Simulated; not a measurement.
# Timings for C4H4BBrO: HF and r²SCAN

C4H4BBrO (SMILES OC1=CBC=C1Br) has 11 atoms, and is taken here as neutral and with spin multiplicity 1. A run at the r²SCAN-D4/def2-SVP level (136 basis functions) took 1.6 s, on 2 threads of an AMD EPYC 9R45 (Zen 5).

Neighbour distances include: C–Br 1.90 Å, C–O 1.33 Å, C–C 1.33 to 1.50 Å, B–C 1.54 to 1.59 Å. Single points, computed with an electronic-structure code. Each run used 2 threads of an AMD EPYC 9R45 (Zen 5).

| Method | Basis | Energy (hartree) | HOMO–LUMO gap (eV) | Wall time | Notes |
| --- | --- | --- | --- | --- | --- |
| r²SCAN-D4 | def2-SVP (136 functions) | −2828.35882 | 1.94 | 1.6 s | no search from other starts |
| HF | STO-3G (52 functions) | −2794.76572 | – | 0.26 s |  |

No cost ratio is given, since the runs differ in settings.

The r²SCAN-D4/def2-SVP run was launched with `dft run input.yaml --threads 2 --pin off --max-ram 5220MiB --events-out events.jsonl --progress --plain --runs-dir runs`.

Times are wall-clock times, each measured once on a host shared with other jobs, which makes it rough. The program was a development build of December 2026, and later builds may differ in speed. Unless noted, its times include a search for a lower state from other starts. The results hold for the settings shown, and need not be converged.
